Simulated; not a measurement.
# C2H8S: results and run times by method

C2H8S (SMILES C.CS) has 11 atoms, and is taken here as neutral and with spin multiplicity 1. A run at the CCSD(T)/def2-TZVPPD level (261 basis functions) took 90 s, on 4 threads of an Arm Neoverse V1. Every run below took under five minutes.

Neighbour distances: C–S 1.81 Å, S–H 1.34 Å, C–H 1.09 Å. No bond of normal length joins CH4S and CH4, which come within 2.59 Å. Single points, run with an electronic-structure code. Hardware for each run: 4 threads of an Arm Neoverse V1.

| Method | Basis | Energy (hartree) | Correlation energy (hartree) | HOMO–LUMO gap (eV) | Wall time | Notes |
| --- | --- | --- | --- | --- | --- | --- |
| BLYP-D4 | def2-TZVPPD (261 functions) | −479.21133 | – | – | 2.1 s |  |
| PBE-D4 | def2-TZVPPD (261 functions) | −478.96659 | – | – | 1.8 s |  |
| B97M-V | def2-TZVPPD (261 functions) | −479.15963 | – | – | 7.5 s |  |
| r²SCAN-D4 | def2-TZVPPD (261 functions) | −479.17672 | – | – | 3.3 s |  |
| HF | STO-3G (27 functions) | −472.62185 | – | – | 0.10 s |  |
| B3LYP-D4 | def2-TZVPPD (261 functions) | −479.29991 | – | – | 2.3 s |  |
| PBE0-D4 | def2-TZVPPD (261 functions) | −479.01866 | – | 6.79 | 2.1 s |  |
| ωB97M-V | def2-TZVPPD (261 functions) | −479.16949 | – | – | 6.5 s |  |
| B2PLYP | def2-TZVPPD (261 functions) | −479.04908 | – | – | 4.5 s | 7 frozen orbitals |
| MP2 | def2-QZVPPD (469 functions) | −478.58528 | −0.60371 | – | 17 s | 7 frozen orbitals |
| CCSD(T) | def2-TZVPPD (261 functions) | −478.60962 | −0.64312 | – | 90 s | 7 frozen orbitals |

At the same numerical settings on the same kind of machine, ωB97M-V/def2-TZVPPD took about 3.7 times as long as PBE-D4/def2-TZVPPD, B2PLYP/def2-TZVPPD about 2.5 times and CCSD(T)/def2-TZVPPD about 51 times. No ratio to PBE-D4/def2-TZVPPD is drawn for MP2/def2-QZVPPD, since the runs differ in settings.

The CCSD(T)/def2-TZVPPD run was launched with `dft run in.yaml --threads 4 --pin off --events-out ev --progress --plain --max-ram 9574MiB`.

Times are wall-clock times, each measured once on a shared host, where other jobs can slow it. The program was a development build of December 2026, and later builds may differ in speed. Unless noted, its times include a search for a lower state from other starts. Results belong to these settings; their convergence is not shown here.
